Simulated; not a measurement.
# GeH3S3F at 3 levels of theory: results, times and hardware

GeH3S3F (SMILES [F][GeH]([SH])[S]S) has 8 atoms, and is taken here as neutral and with spin multiplicity 1. A run at the CCSD(T)/def2-SVP level (115 basis functions) took 12 s, on 2 threads of an Intel Xeon Platinum 8375C (Ice Lake). Every run below took under a minute.

Neighbour distances include: Ge–S 2.21 to 2.23 Å, Ge–F 1.74 Å, S–S 2.09 Å, Ge–H 1.53 Å. Single points, computed with an electronic-structure code. Each run used 2 threads of an Intel Xeon Platinum 8375C (Ice Lake).

| Method | Basis | Energy (hartree) | Correlation energy (hartree) | Wall time | Notes |
| --- | --- | --- | --- | --- | --- |
| MP2 | def2-TZVPP (247 functions) | −3370.35129 | −1.02810 | 7.5 s | 25 frozen orbitals |
| CCSD(T) | def2-SVP (115 functions) | −3369.37249 | −0.86700 | 12 s | 25 frozen orbitals |

No ratio is drawn from the two times, since the runs differ in settings.

Another geometry was used too. Neighbour distances include: Ge–S 2.23 to 2.26 Å, Ge–F 1.77 Å, S–S 2.06 Å, Ge–H 1.53 Å. Single point, run with an electronic-structure code. Settings: def2-SVP (115 functions); no search from other starts. r²SCAN-D4 took 1.8 s on 2 threads of an Intel Xeon Platinum 8375C (Ice Lake). Result: energy −3372.47103 hartree, HOMO–LUMO gap 4.35 eV.

The CCSD(T)/def2-SVP run was launched with `dft run input.yaml --threads 2 --pin off --max-ram 5220MiB --events-out events.jsonl --progress --plain --runs-dir runs`.

Each time is the wall time of a single run on a host shared with other jobs, which makes it rough. The program was a development build of December 2026, and later builds may differ in speed. Unless noted, its times include a search for a lower state from other starts. Results belong to these settings; their convergence is not shown here.
